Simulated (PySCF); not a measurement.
# How long does PBE0 take for C7H7NO?

C7H7NO (SMILES Nc1ccc(C=O)cc1) has 16 atoms, and is taken here as neutral and with spin multiplicity 1. An NMR calculation at the PBE0/pcSseg-1 level (188 basis functions) took 24 s in PySCF, on 1 thread of an AMD EPYC 7R43 (Zen 3).

Neighbour distances include: C–O 1.21 Å, C–N 1.36 Å, C–C 1.38 to 1.47 Å, N–H 1.01 Å. TDDFT calculation with polarisability, run with PySCF 2.14.0 (with in-house routines). Settings: def2-SVPD (239 functions); density fitting; continuum solvent, acetone. CAM-B3LYP (6 singlets) took 42 s on 1 thread of an AMD EPYC 7R43 (Zen 3). Result: lowest singlet excitation 4.24 eV, HOMO–LUMO gap 6.94 eV.

The geometry is the same as above. NMR calculation, computed with PySCF 2.14.0 (with in-house routines). Settings: pcSseg-1 (188 functions); density fitting; continuum solvent, dichloromethane. PBE0 took 24 s on 1 thread of an AMD EPYC 7R43 (Zen 3). Result: mean C shielding 42.9 ppm, mean H shielding 24.43 ppm, HOMO–LUMO gap 4.86 eV.

Times are wall-clock times, each measured once on a host shared with other jobs, which makes it rough. Results belong to these settings; their convergence is not shown here.
